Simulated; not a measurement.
# C5H3ClN2 at 2 levels of theory: results, times and hardware

C5H3ClN2 (SMILES C#Cn1cc(Cl)cn1) has 11 atoms, and is taken here as neutral and with spin multiplicity 1. A run at the r²SCAN-D4/def2-SVP level (131 basis functions) needed 2.8 s, on 2 threads of an Intel Xeon at 2.7 GHz. Every run below took under ten seconds.

Neighbour distances include: C–Cl 1.71 Å, N–N 1.34 Å, C–N 1.31 to 1.36 Å, C–C 1.20 to 1.41 Å. Single points, computed with an electronic-structure code. Each run used 2 threads of an Intel Xeon at 2.7 GHz.

| Method | Basis | Energy (hartree) | HOMO–LUMO gap (eV) | Wall time | Notes |
| --- | --- | --- | --- | --- | --- |
| r²SCAN-D4 | def2-SVP (131 functions) | −761.35480 | 4.66 | 2.8 s | no search from other starts |
| HF | STO-3G (47 functions) | −750.68025 | – | 0.67 s |  |

No ratio is drawn from the two times, since the runs differ in settings.

The r²SCAN-D4/def2-SVP run was launched with `dft run input.yaml --threads 2 --pin off --max-ram 5220MiB --events-out events.jsonl --progress --plain --runs-dir runs`.

Each time is the wall time of a single run on a shared host, where other jobs can slow it. The times of the program are those of a development build of December 2026. Unless noted, its times include a search for a lower state from other starts. The results hold for the settings shown, and need not be converged.
